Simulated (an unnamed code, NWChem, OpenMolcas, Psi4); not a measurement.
# C2H8Si at 15 levels of theory: results, times and hardware

C2H8Si (SMILES C[SiH2]C) has 11 atoms, and is taken here as neutral and with spin multiplicity 1. A run at the CCSD(T)/def2-SVP level (86 basis functions) took 17 s in the unnamed code, on 1 thread of an Arm Neoverse V2.

Neighbour distances: Si–C 1.87 Å, Si–H 1.49 Å, C–H 1.09 Å. Single points, run with the unnamed code. Settings: def2-SVP (86 functions). Each run used 1 thread of an Arm Neoverse V2.

| Method | Energy (hartree) | Correlation energy (hartree) | HOMO–LUMO gap (eV) | Wall time | Notes |
| --- | --- | --- | --- | --- | --- |
| PBE | −370.09831 | – | 8.26 | 6.0 s |  |
| SVWN5 | −368.41824 | – | 8.13 | 4.2 s |  |
| r²SCAN | −370.29710 | – | 9.15 | 12 s |  |
| HF | −369.19228 | – | 16.55 | 2.4 s |  |
| B3LYP | −370.40607 | – | 9.89 | 7.5 s |  |
| HSE06 | −370.14198 | – | 9.67 | 7.8 s |  |
| ωB97M-V | −370.28781 | – | 14.34 | 60 s |  |
| B2PLYP | −370.14368 | – | – | 11 s | 7 frozen orbitals |
| MP2 | −369.59214 | −0.39986 | – | 2.7 s | 7 frozen orbitals |
| RPA@PBE | −369.88855 | −0.71992 | – | 11 s | 7 frozen orbitals |
| CCSD(T) | −369.65713 | −0.46485 | – | 17 s | 7 frozen orbitals |

On like hardware and at like settings, B2PLYP took about 1.8 times as long as PBE, MP2 about 0.46 times and RPA@PBE about 1.8 times. A ratio under one can come from fewer iterations or a quieter host. No ratio to PBE is drawn for CCSD(T), since the runs differ in settings. MP2 gives 86 % of the correlation energy of CCSD(T).

The geometry is the same as above. Single points, run with Psi4 1.11. Settings: def2-SVP (86 functions).

| Method | Energy (hartree) | Correlation energy (hartree) | HOMO–LUMO gap (eV) | Dipole (D) | Hardware | Notes |
| --- | --- | --- | --- | --- | --- | --- |
| PBE-D3(BJ) | −370.10541 | – | 8.26 | 0.84 | 1 thread, Intel Xeon Platinum 8259CL (Cascade Lake) | density fitting |
| M06-L | −370.36927 | – | 9.35 | 0.80 | 1 thread, Intel Xeon 6975P-C (Granite Rapids) | also forces |
| HF | −369.19228 | – | 16.55 | 0.73 | 1 thread, Intel Xeon Platinum 8259CL (Cascade Lake) | also forces |
| B3LYP | −370.40607 | – | 9.89 | 0.79 | 1 thread, Intel Xeon 6975P-C (Granite Rapids) | also forces |
| B2PLYP | −370.14358 | – | – | – | 1 thread, Intel Xeon Platinum 8259CL (Cascade Lake) | 7 frozen orbitals; density fitting for correlation |
| MP2 | −369.59214 | −0.39986 | – | – | 1 thread, Intel Xeon Platinum 8259CL (Cascade Lake) | 7 frozen orbitals |
| MP3 | −369.63817 | −0.44589 | – | – | 1 thread, Intel Xeon Platinum 8259CL (Cascade Lake) | 7 frozen orbitals |
| CCSD | −369.64543 | −0.45315 | – | – | 1 thread, Intel Xeon Platinum 8259CL (Cascade Lake) | 7 frozen orbitals |

MP2 gives 88 % of the correlation energy of CCSD.

The geometry is the same as above. Single points, computed with NWChem 7.3.0. Settings: def2-SVP (86 functions).

| Method | Energy (hartree) | Correlation energy (hartree) | HOMO–LUMO gap (eV) | Dipole (D) | Hardware | Notes |
| --- | --- | --- | --- | --- | --- | --- |
| PBE | −370.09831 | – | 8.26 | 0.84 | 1 thread, Intel Xeon 6975P-C (Granite Rapids) | also forces |
| r²SCAN | −370.29709 | – | 9.15 | 0.83 | 1 thread, Intel Xeon 6975P-C (Granite Rapids) | also forces |
| HF | −369.19228 | – | 16.55 | 0.73 | 1 thread, Intel Xeon Platinum 8175M (Skylake) | also forces |
| B3LYP | −370.40606 | – | 9.89 | 0.79 | 1 thread, Intel Xeon 6975P-C (Granite Rapids) | also forces |
| B2PLYP | −370.14368 | – | – | – | 1 thread, AMD EPYC 9R45 (Zen 5) | 7 frozen orbitals |
| MP2 | −369.59214 | −0.39986 | – | – | 1 thread, Intel Xeon Platinum 8175M (Skylake) | 7 frozen orbitals; also forces |
| MP3 | −369.63817 | −0.44589 | – | – | 1 thread, AMD EPYC 9R45 (Zen 5) | 7 frozen orbitals |
| CCSD(T) | −369.65713 | −0.46485 | – | – | 1 thread, Intel Xeon Platinum 8175M (Skylake) | 7 frozen orbitals |

MP2 gives 86 % of the correlation energy of CCSD(T).

The geometry is the same as above. Single points, run with OpenMolcas 26.06. Settings: def2-SVP (86 functions). Hardware for each run: 1 thread of an Intel Xeon Platinum 8375C (Ice Lake).

| Method | Energy (hartree) | Correlation energy (hartree) | HOMO–LUMO gap (eV) | Dipole (D) | Notes |
| --- | --- | --- | --- | --- | --- |
| PBE | −370.09831 | – | 8.26 | 0.84 | also forces |
| r²SCAN | −370.29711 | – | 9.15 | 0.83 | also forces |
| HF | −369.19228 | – | 16.55 | 0.73 | also forces |
| B3LYP | −370.40606 | – | 9.89 | 0.79 | also forces |
| B2PLYP | −370.14367 | – | – | – | 7 frozen orbitals |
| MP2 | −369.59214 | −0.39986 | – | – | 7 frozen orbitals |
| CCSD(T) | −369.65713 | −0.46485 | – | – | 7 frozen orbitals |

MP2 gives 86 % of the correlation energy of CCSD(T).

The CCSD(T) (unnamed code) run was launched with `dft run run.yaml --threads 1 --pin off --max-ram 3480MiB --events-out events.jsonl --progress --plain --runs-dir runs`.

Times are wall-clock times, each measured once on a host shared with other jobs, which makes it rough. The unnamed code was a development build of December 2026, and later builds may differ in speed. Unless noted, its times include a search for a lower state from other starts. Results belong to these settings; their convergence is not shown here.
